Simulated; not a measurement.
# The cost of calculations on YbCuAl

The system is a crystal of composition YbCuAl. A relaxation of cell and atoms at the r²SCAN level (9 atoms, 6×6×8 k mesh) needed 6.0 min, on 4 threads of an Arm Neoverse V2. Every run below took under ten minutes.

Starting cell: 9 atoms, space group P-62m, edges of 6.894, 6.894 and 4.213 Å, angles of 90°, 90° and 120°, 19.27 Å³ per atom. Relaxations of cell and atoms, run with an electronic-structure code. Settings: a 6×6×8 k mesh; no spin polarisation. Hardware for each run: 4 threads of an Arm Neoverse V2.
- PBE (plane waves to 420 eV with PAW; also fields on a grid): 3.1 min; relaxed volume 19.20 Å³/atom, no gap
- PBEsol (plane waves to 420 eV with PAW): 2.7 min; relaxed volume 18.27 Å³/atom, no gap
- r²SCAN (plane waves to 500 eV with PAW; also fields on a grid): 6.0 min; relaxed volume 18.69 Å³/atom, no gap

No ratio to PBE is drawn for r²SCAN, since the runs differ in settings.

The r²SCAN run was launched with `dft run input.yaml --threads 4 --pin off --max-ram 10240MiB --backend cpu --events-out ev --progress --plain --runs-dir out`.

Each time is the wall time of a single run on a shared host, where other jobs can slow it. The program was a development build of December 2026, and later builds may differ in speed. The results hold for the settings shown, and need not be converged.
